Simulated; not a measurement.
# Timings for CH2SeSi: PBE, CCSD(T) and more

CH2SeSi has 5 atoms, and is taken here as neutral and with spin multiplicity 1. A run at the CCSD(T)/def2-TZVPP level (149 basis functions) took 23 s, on 2 threads of an Arm Neoverse V1. Every run below took under a minute.

Neighbour distances: Si–Se 2.22 Å, C–Se 1.99 Å, Si–C 1.89 Å, C–H 1.09 Å. Single points, run with an electronic-structure code. Settings: def2-TZVPP (149 functions). Each run used 2 threads of an Arm Neoverse V1.

| Method | Energy (hartree) | Correlation energy (hartree) | HOMO–LUMO gap (eV) | Wall time | Notes |
| --- | --- | --- | --- | --- | --- |
| PBE-D4 | −2729.80577 | – | – | 1.5 s |  |
| r²SCAN-D4 | −2730.29503 | – | – | 3.7 s |  |
| B3LYP-D4 | −2730.41987 | – | – | 2.2 s |  |
| PBE0-D4 | −2729.90831 | – | 4.71 | 2.3 s |  |
| ωB97M-V | −2730.18756 | – | – | 7.0 s |  |
| CCSD(T) | −2728.38847 | −0.58431 | – | 23 s | 15 frozen orbitals |

With matching settings and hardware, r²SCAN-D4 took about 2.4 times as long as PBE-D4, ωB97M-V about 4.7 times and CCSD(T) about 15 times.

The CCSD(T) run was launched with `dft run in.yaml --threads 2 --pin off --events-out ev --progress --plain --max-ram 4352MiB`.

Times are wall-clock times, each measured once on a shared host, where other jobs can slow it. The times of the program are those of a development build of December 2026. Unless noted, its times include a search for a lower state from other starts. The results hold for the settings shown, and need not be converged.
